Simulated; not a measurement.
# What PBE and CCSD(T) cost for CH6CuPS

CH6CuPS has 10 atoms, and is taken here as neutral and with spin multiplicity 1. A run at the CCSD(T)/def2-TZVP level (186 basis functions) finished in 38 s, on 4 threads of an Arm Neoverse V2, building on an earlier run. Every run below took under a minute.

Neighbour distances include: Cu–S 2.15 Å, Cu–P 2.19 Å, C–S 1.83 Å, P–H 1.42 Å. Single points, run with an electronic-structure code. Settings: no search from other starts. Each one ran with 4 threads of an Arm Neoverse V2.

| Method | Basis | Energy (hartree) | Correlation energy (hartree) | HOMO–LUMO gap (eV) | Dipole (D) | Wall time | Notes |
| --- | --- | --- | --- | --- | --- | --- | --- |
| PBE-D4 | def2-TZVP (186 functions) | −2421.24119 | – | 2.59 | 6.02 | 2.0 s | started from an earlier run; also forces |
| revPBE-D4 | def2-TZVP (186 functions) | −2421.64263 | – | 2.61 | – | 1.7 s | started from an earlier run |
| r²SCAN-D4 | def2-TZVP (186 functions) | −2421.77611 | – | 2.96 | – | 3.5 s | started from an earlier run |
| HF | 6-31G (74 functions) | −2418.12920 | – | 9.53 | – | 0.40 s |  |
| CAM-B3LYP-D4 | def2-TZVP (186 functions) | −2421.96307 | – | 6.69 | – | 2.7 s | started from an earlier run |
| PBE0-D4 | def2-TZVP (186 functions) | −2421.30239 | – | 4.40 | – | 2.5 s | started from an earlier run |
| ωB97M-V | def2-TZVP (186 functions) | −2421.68710 | – | 8.35 | – | 8.0 s | started from an earlier run |
| PBE-QIDH | def2-TZVP (186 functions) | −2420.82767 | – | – | – | 3.8 s | 20 frozen orbitals; started from an earlier run |
| RPA@PBE | def2-TZVP (186 functions) | −2419.97590 | −1.44830 | – | – | 3.4 s | 20 frozen orbitals; started from an earlier run |
| CCSD(T) | def2-TZVP (186 functions) | −2419.61301 | −0.99471 | – | – | 38 s | 20 frozen orbitals; started from an earlier run |

No ratio to PBE-D4/def2-TZVP is drawn for the higher levels, since the runs differ in settings.

The CCSD(T)/def2-TZVP run was launched with `dft run in.yaml --threads 4 --pin off --events-out ev --progress --plain --max-ram 3916MiB`.

Each time is the wall time of a single run on a shared host, where other jobs can slow it. The program was a development build of December 2026, and later builds may differ in speed. Results belong to these settings; their convergence is not shown here.
